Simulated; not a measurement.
# What r²SCAN and CCSD(T) cost for C6H5NS

C6H5NS (SMILES C#Cc1cscc1N) has 13 atoms, and is taken here as neutral and with spin multiplicity 1. A run at the CCSD(T)/def2-SVP level (141 basis functions) needed 60 s, on 2 threads of an Arm Neoverse V2. Every run below took under five minutes.

Neighbour distances include: C–S 1.72 to 1.74 Å, C–N 1.38 Å, C–C 1.22 to 1.45 Å, N–H 1.01 Å. Single points, run with an electronic-structure code. Hardware for each run: 2 threads of an Arm Neoverse V2.

| Method | Basis | Energy (hartree) | Correlation energy (hartree) | Wall time | Notes |
| --- | --- | --- | --- | --- | --- |
| MP2 | def2-TZVPP (329 functions) | −683.44745 | −1.31500 | 21 s | 12 frozen orbitals |
| CCSD(T) | def2-SVP (141 functions) | −682.83317 | −1.16124 | 60 s | 12 frozen orbitals |

No ratio is drawn from the two times, since the runs differ in settings.

Another geometry was used too. Neighbour distances include: C–S 1.71 to 1.73 Å, C–N 1.38 Å, C–C 1.20 to 1.44 Å, N–H 1.01 Å. Single point, run with an electronic-structure code. Settings: def2-SVP (141 functions); no search from other starts. r²SCAN-D4 took 4.2 s on 2 threads of an Arm Neoverse V2. Result: energy −683.98671 hartree, HOMO–LUMO gap 3.59 eV.

The CCSD(T)/def2-SVP run was launched with `dft run input.yaml --threads 2 --pin off --max-ram 5220MiB --events-out events.jsonl --progress --plain --runs-dir runs`.

Each time is the wall time of a single run on a shared host, where other jobs can slow it. The times of the program are those of a development build of December 2026. Unless noted, its times include a search for a lower state from other starts. Results belong to these settings; their convergence is not shown here.
